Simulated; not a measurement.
# CH4F2OZr: results and run times by method

CH4F2OZr has 9 atoms, and is taken here with a charge of −1 and with spin multiplicity 2. A run at the ωB97M-V/def2-SVP level (107 basis functions) needed 44 s, on 2 threads of an AMD EPYC 7R13 (Zen 3).

Neighbour distances include: Zr–F 1.91 Å, Zr–O 1.91 Å, Zr–C 2.21 Å, O–H 0.95 Å. Single points with forces, run with an electronic-structure code. Settings: unrestricted. Hardware for each run: 2 threads of an AMD EPYC 7R13 (Zen 3).

| Method | Basis | Energy (hartree) | Wall time | Notes |
| --- | --- | --- | --- | --- |
| revPBE-D4 | ANO-RCC-VTZP (244 functions) | −3914.14338 | 53 s |  |
| ωB97M-V | def2-SVP (107 functions) | −362.23683 | 44 s | core potential |

No ratio is drawn from the two times, since the runs differ in settings.

The ωB97M-V/def2-SVP run was launched with `dft run in.yaml --threads 2 --pin off --events-out ev --progress --plain --max-ram 22528MiB --backend cpu`.

Times are wall-clock times, each measured once on a shared host, where other jobs can slow it. The program was a development build of December 2026, and later builds may differ in speed. Unless noted, its times include a search for a lower state from other starts. Results belong to these settings; their convergence is not shown here.
